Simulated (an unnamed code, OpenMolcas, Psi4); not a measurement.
# C2H6Te: results and run times by method

C2H6Te (SMILES C[Te]C) has 9 atoms, and is taken here as neutral and with spin multiplicity 3, which need not be its ground state. A run at the CCSD(T)/def2-SVP level (84 basis functions) needed 83 s in the unnamed code, on 1 thread of an Arm Neoverse V2.

Neighbour distances: C–Te 2.14 Å, C–H 1.09 Å. Single points, run with the unnamed code. Settings: def2-SVP (84 functions); unrestricted; core potential. Each one ran with 1 thread of an Arm Neoverse V2.

| Method | Energy (hartree) | Correlation energy (hartree) | Wall time | Notes |
| --- | --- | --- | --- | --- |
| PBE | −347.51199 | – | 9.9 s |  |
| SVWN5 | −346.47544 | – | 6.0 s |  |
| r²SCAN | −347.68880 | – | 23 s |  |
| HF | −346.02184 | – | 6.0 s |  |
| B3LYP | −347.72745 | – | 15 s |  |
| HSE06 | −347.54109 | – | 17 s |  |
| PBE0 | −347.54784 | – | 14 s |  |
| PBE-QIDH | −347.22266 | – | 16 s | 6 frozen orbitals |
| MP2 | −346.42861 | −0.40677 | 5.4 s | 6 frozen orbitals |
| RPA@PBE | −346.69593 | −0.70222 | 23 s | 6 frozen orbitals |
| CCSD(T) | −346.48622 | −0.46437 | 83 s | 6 frozen orbitals |

No ratio to PBE is drawn for the higher levels, because of different settings or searches for a lower state. MP2 gives 88 % of the correlation energy of CCSD(T).

The geometry is the same as above. Single points, computed with Psi4 1.11. Settings: def2-SVP (84 functions); unrestricted; core potential.

| Method | Energy (hartree) | Correlation energy (hartree) | Dipole (D) | Notes |
| --- | --- | --- | --- | --- |
| PBE | −347.51199 | – | 1.14 |  |
| r²SCAN | −347.68905 | – | 1.22 | also forces |
| HF | −346.02184 | – | 1.18 | also forces |
| PBE0 | −347.54784 | – | 1.16 | also forces |
| B2PLYP | −347.24704 | – | – | 6 frozen orbitals; density fitting for correlation |
| MP2 | −346.42861 | −0.40677 | – | 6 frozen orbitals |
| MP3 | −346.46519 | −0.44335 | – | 6 frozen orbitals |
| CCSD | −346.47274 | −0.45090 | – | 6 frozen orbitals |

MP2 gives 90 % of the correlation energy of CCSD.

The geometry is the same as above. Single points, run with OpenMolcas 26.06. Settings: def2-SVP (84 functions); unrestricted; core potential. Each one ran with 1 thread of an Intel Xeon Platinum 8259CL (Cascade Lake).

| Method | Energy (hartree) | Dipole (D) |
| --- | --- | --- |
| PBE | −347.51199 | 1.14 |
| r²SCAN | −347.68884 | 1.22 |
| HF | −346.02184 | 1.18 |
| PBE0 | −347.54784 | 1.16 |

The CCSD(T) run was launched with `dft run job.yaml --threads 1 --pin off --max-ram 3480MiB --events-out events.jsonl --progress --plain --runs-dir runs`.

Times are wall-clock times, each measured once on a host shared with other jobs, which makes it rough. The unnamed code was a development build of December 2026, and later builds may differ in speed. Unless noted, its times include a search for a lower state from other starts. The results hold for the settings shown, and need not be converged.
